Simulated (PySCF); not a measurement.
# C6H6F3P at 2 levels of theory: results, times and hardware

C6H6F3P (SMILES CC=CP1C=C1C(F)(F)F) has 16 atoms, and is taken here as neutral and with spin multiplicity 1. An NMR calculation at the PBE0/pcSseg-1 level (207 basis functions) took 33 s in PySCF, on 1 thread of an Arm Neoverse V1. Every run below took under a minute.

Neighbour distances: C–P 1.82 to 1.84 Å, C–F 1.33 Å, C–C 1.30 to 1.49 Å, C–H 1.09 to 1.10 Å. NMR calculations, run with PySCF 2.14.0 (with in-house routines). Settings: pcSseg-1 (207 functions); density fitting. Hardware for each run: 1 thread of an Arm Neoverse V1.
- B97-2: 31 s; mean C shielding 65.2 ppm, mean H shielding 27.03 ppm, HOMO–LUMO gap 5.68 eV
- PBE0 (continuum solvent, cyclohexane): 33 s; mean C shielding 63.2 ppm, mean H shielding 26.80 ppm, HOMO–LUMO gap 5.98 eV

No cost ratio is given, since the runs differ in settings.

Times are wall-clock times, each measured once on a shared host, where other jobs can slow it. Results belong to these settings; their convergence is not shown here.
